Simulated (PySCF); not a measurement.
Timings for C3H5N: CAM-B3LYP and PBE0

C3H5N (SMILES C#C.C=N) has 9 atoms, and is taken here as neutral and with spin multiplicity 1. An NMR calculation at the PBE0/pcSseg-2 level (214 basis functions) took 22 s in PySCF, on 1 thread of an Arm Neoverse V1.

Neighbour distances: C–N 1.26 Å, C–C 1.21 Å, N–H 1.02 Å, C–H 1.07 to 1.10 Å. No bond of normal length joins C2H2 and CH3N, which come within 2.14 Å. TDDFT calculation with polarisability, run with PySCF 2.14.0 (with in-house routines). Settings: def2-SVPD (120 functions); density fitting. CAM-B3LYP (6 singlets and 2 triplets) took 10 s on 1 thread of an Arm Neoverse V1. Result: lowest singlet excitation 5.20 eV, HOMO–LUMO gap 9.50 eV.

The geometry is the same as above. NMR calculation with field gradients, run with PySCF 2.14.0 (with in-house routines). Settings: pcSseg-2 (214 functions); density fitting. PBE0 took 22 s on 1 thread of an Arm Neoverse V1. Result: mean C shielding 72.9 ppm, mean H shielding 24.83 ppm, HOMO–LUMO gap 6.91 eV.

Times are wall-clock times, each measured once on a host shared with other jobs, which makes it rough. Results belong to these settings; their convergence is not shown here.
